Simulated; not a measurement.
# How long does PBE0 take for C2H6Cl2S2Zr?

C2H6Cl2S2Zr has 13 atoms, and is taken here with a charge of +1 and with spin multiplicity 2. A run at the PBE0-D4/def2-TZVP level (286 basis functions) needed 43 s, on 4 threads of an Arm Neoverse V1.

Neighbour distances include: Zr–Cl 2.37 Å, Zr–S 2.40 Å, Zr–C 2.84 to 2.85 Å, C–S 1.84 Å. Single points, run with an electronic-structure code. Settings: def2-TZVP (286 functions); unrestricted; no search from other starts; core potential. Each run used 4 threads of an Arm Neoverse V1.

| Method | Energy (hartree) | Wall time | Notes |
| --- | --- | --- | --- |
| PBE-D4 | −1842.88298 | 10 s | started from an earlier run |
| LC-ωPBE | −1843.12253 | 38 s | started from an earlier run |
| PBE0-D4 | −1842.98970 | 43 s |  |

No ratio to PBE-D4 is drawn for LC-ωPBE or PBE0-D4, because of different settings or a start from an earlier run.

The PBE0-D4 run was launched with `dft run in.yaml --threads 4 --pin off --events-out ev --progress --plain --max-ram 4787MiB`.

Each time is the wall time of a single run on a shared host, where other jobs can slow it. The program was a development build of December 2026, and later builds may differ in speed. The results hold for the settings shown, and need not be converged.
